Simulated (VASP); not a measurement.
# What PBE and r²SCAN cost for NbTc

The system is a crystal of composition NbTc. A run at the r²SCAN level (2 atoms, 11×11×7 k mesh) finished in 4.5 min in VASP, with 1 MPI rank on an AMD EPYC (Zen 5).

Cell: 2 atoms, space group Cmmm, edges of 2.797, 2.797 and 4.414 Å, angles of 90°, 90° and 110.5°, 16.17 Å³ per atom. Single points with forces and stress, computed with VASP 6.6.1. Settings: no spin polarisation.

| Method | Basis | k mesh | Gap (eV) | Pressure (GPa) | Wall time | Hardware | Notes |
| --- | --- | --- | --- | --- | --- | --- | --- |
| LDA | PAW (Nb_sv, Tc_pv), 520 eV | 11×11×7 | none | −12.0 | 40 s | 1 MPI rank, Intel Xeon Platinum 8488C (Sapphire Rapids) | also fields on a grid |
| PBE | PAW (Nb_sv, Tc_pv), 500 eV | 10×10×6 | none | −0.6 | 32 s | 1 MPI rank, Intel Xeon Platinum 8488C (Sapphire Rapids) | also fields on a grid |
| r²SCAN | PAW (Nb_sv, Tc_pv), 520 eV | 11×11×7 | none | −2.8 | 4.5 min | 1 MPI rank, AMD EPYC (Zen 5) |  |

No ratio to PBE is drawn for r²SCAN, since the runs differ in hardware and settings. The time of r²SCAN includes a first step with PBE, which took 54 s.

Each step of the r²SCAN run was launched with `mpirun -np 1 vasp_std > vasp.out`.

Each time is the wall time of a single run on a shared host, where other jobs can slow it. Results belong to these settings; their convergence is not shown here.
